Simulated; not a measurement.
# The cost of calculations on CH3NaOSi

CH3NaOSi has 7 atoms, and is taken here as neutral and with spin multiplicity 1. A run at the CCSD(T)/def2-TZVPP level (178 basis functions) finished in 62 s, on 2 threads of an Arm Neoverse V1.

Neighbour distances include: Na–Si 2.83 Å, Si–C 1.78 Å, Na–O 2.19 Å, Na–C 2.49 Å. Single points, run with an electronic-structure code. Settings: def2-TZVPP (178 functions). Each one ran with 2 threads of an Arm Neoverse V1.
- PBE-D4: 2.5 s; energy −566.53764 hartree
- r²SCAN-D4: 6.0 s; energy −566.80983 hartree
- B3LYP-D4: 3.4 s; energy −566.97073 hartree
- PBE0-D4: 3.4 s; energy −566.57617 hartree, HOMO–LUMO gap 3.52 eV
- ωB97M-V: 12 s; energy −566.84877 hartree
- CCSD(T) (8 frozen orbitals): 62 s; energy −566.01410 hartree, correlation energy −0.76143 hartree

With matching settings and hardware, r²SCAN-D4 took about 2.4 times as long as PBE-D4, ωB97M-V about 4.9 times and CCSD(T) about 25 times.

The CCSD(T) run was launched with `dft run in.yaml --threads 2 --pin off --events-out ev --progress --plain --max-ram 4352MiB`.

Each time is the wall time of a single run on a shared host, where other jobs can slow it. The program was a development build of December 2026, and later builds may differ in speed. Unless noted, its times include a search for a lower state from other starts. The results hold for the settings shown, and need not be converged.
